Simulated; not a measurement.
# C4CoFO4 at 9 levels of theory: results, times and hardware

C4CoFO4 has 10 atoms, and is taken here as neutral and with spin multiplicity 1. A run at the CCSD(T)/def2-SVP level (157 basis functions) needed 96 s, on 4 threads of an Arm Neoverse V2, building on an earlier run. Every run below took under five minutes.

Neighbour distances: Co–F 1.86 Å, Co–C 1.76 to 1.82 Å, C–O 1.14 Å. Single points, run with an electronic-structure code. Settings: no search from other starts. Hardware for each run: 4 threads of an Arm Neoverse V2.

| Method | Basis | Energy (hartree) | Correlation energy (hartree) | HOMO–LUMO gap (eV) | Dipole (D) | Wall time | Notes |
| --- | --- | --- | --- | --- | --- | --- | --- |
| PBE-D4 | def2-TZVP (324 functions) | −1935.50295 | – | 2.46 | – | 3.6 s | started from an earlier run |
| r²SCAN-D4 | def2-TZVP (324 functions) | −1936.00598 | – | 2.89 | 2.91 | 8.0 s | started from an earlier run; also forces |
| HF | STO-3G (63 functions) | −1909.06940 | – | 8.31 | – | 0.90 s |  |
| B3LYP-D4 | def2-TZVP (324 functions) | −1936.29644 | – | 5.00 | – | 7.5 s | started from an earlier run |
| CAM-B3LYP-D4 | def2-TZVP (324 functions) | −1936.13359 | – | 8.25 | – | 9.0 s | started from an earlier run |
| PBE0-D4 | def2-TZVP (324 functions) | −1935.40826 | – | 5.62 | – | 8.0 s | started from an earlier run |
| MP2 | def2-TZVP (324 functions) | −1934.41583 | −2.53955 | – | – | 13 s | 14 frozen orbitals; started from an earlier run |
| RPA@PBE | def2-TZVP (324 functions) | −1935.25637 | −3.64398 | – | – | 14 s | 14 frozen orbitals; started from an earlier run |
| CCSD(T) | def2-SVP (157 functions) | −1933.00155 | −1.99177 | – | – | 96 s | 14 frozen orbitals; started from an earlier run |

No ratio to PBE-D4/def2-TZVP is drawn for the higher levels, because of different settings or a start from an earlier run.

The CCSD(T)/def2-SVP run was launched with `dft run in.yaml --threads 4 --pin off --events-out ev --progress --plain --max-ram 4787MiB`.

Times are wall-clock times, each measured once on a shared host, where other jobs can slow it. The program was a development build of December 2026, and later builds may differ in speed. Results belong to these settings; their convergence is not shown here.
